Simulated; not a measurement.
# Timings for C2H5Zn: r²SCAN, CCSD(T) and more

C2H5Zn (SMILES [CH2-][Zn][CH3]) has 8 atoms, and is taken here with a charge of −1 and with spin multiplicity 1. A run at the CCSD(T)/def2-SVPD level (114 basis functions) finished in 18 s, on 2 threads of an Intel Xeon Platinum 8488C (Sapphire Rapids). Every run below took under a minute.

Neighbour distances: Zn–C 1.85 to 1.99 Å, C–H 1.10 to 1.11 Å. Single points, run with an electronic-structure code. Each run used 2 threads of an Intel Xeon Platinum 8488C (Sapphire Rapids).

| Method | Basis | Energy (hartree) | Correlation energy (hartree) | HOMO–LUMO gap (eV) | Wall time | Notes |
| --- | --- | --- | --- | --- | --- | --- |
| PBE0 | def2-TZVPD (170 functions) | −1858.23941 | – | 2.35 | 3.6 s | also forces |
| MP2 | def2-TZVPPD (226 functions) | −1857.62128 | −1.24355 | – | 7.8 s | 7 frozen orbitals |
| CCSD(T) | def2-SVPD (114 functions) | −1856.81192 | −0.75989 | – | 18 s | 7 frozen orbitals |

No ratio to PBE0/def2-TZVPD is drawn for MP2/def2-TZVPPD or CCSD(T)/def2-SVPD, since the runs differ in settings. The highest filled level lies above zero in at least one run, where the extra charge is then held only by the finite basis.

Another geometry was used too. Neighbour distances: Zn–C 1.97 to 2.25 Å, C–H 1.10 to 1.12 Å. Single point, computed with an electronic-structure code. Settings: def2-SVPD (114 functions); no search from other starts. r²SCAN-D4 took 1.7 s on 2 threads of an Intel Xeon Platinum 8488C (Sapphire Rapids). Result: energy −1858.17506 hartree.

The CCSD(T)/def2-SVPD run was launched with `dft run input.yaml --threads 2 --pin off --max-ram 4350MiB --events-out events.jsonl --progress --plain --runs-dir runs`.

Times are wall-clock times, each measured once on a shared host, where other jobs can slow it. The program was a development build of December 2026, and later builds may differ in speed. Unless noted, its times include a search for a lower state from other starts. Results belong to these settings; their convergence is not shown here.
